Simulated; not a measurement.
# TiSi11N16 at 3 levels of theory: results, times and hardware

The system is a supercell of composition TiSi11N16 with a charge of −1 per cell. A run at the r²SCAN level (28 atoms, 1×1×1 shifted k mesh) took 10 s, on 8 threads of an AMD EPYC 7R43 (Zen 3).

Cell: 28 atoms, edges of 7.663, 7.663 and 5.852 Å, angles of 90°, 90° and 120°, 10.63 Å³ per atom. Single points with forces, run with an electronic-structure code. Settings: a 1×1×1 shifted k mesh; spin-polarised; total moment held. Each run used 8 threads of an AMD EPYC 7R43 (Zen 3).
- LDA (plane waves to 420 eV with PAW (an earlier set)): 5.7 s; gap 0.36 eV, largest force 0.171 eV/Å, net moment 1.00 μB
- PBE (plane waves to 550 eV with PAW (an earlier set)): 4.6 s; gap 0.52 eV, largest force 0.033 eV/Å, net moment 1.00 μB
- r²SCAN (plane waves to 500 eV with PAW (an earlier set)): 10 s; gap 0.92 eV, largest force 0.402 eV/Å, net moment 1.00 μB

No ratio to PBE is drawn for r²SCAN, since the runs differ in settings.

The r²SCAN run was launched with `dft run input.yaml --threads 8 --pin off --max-ram 18841MiB --backend cpu --events-out ev --progress --plain --runs-dir out`.

Times are wall-clock times, each measured once on a host shared with other jobs, which makes it rough. The program was a development build of December 2026, and later builds may differ in speed. With spin, its times can include a search for a lower state. Gaps lie between the cell's highest filled and lowest empty level on the k mesh. The 1×1×1 mesh is coarse, and a denser one would cost more. Some runs may not have reached the lowest state. Results belong to these settings; their convergence is not shown here.
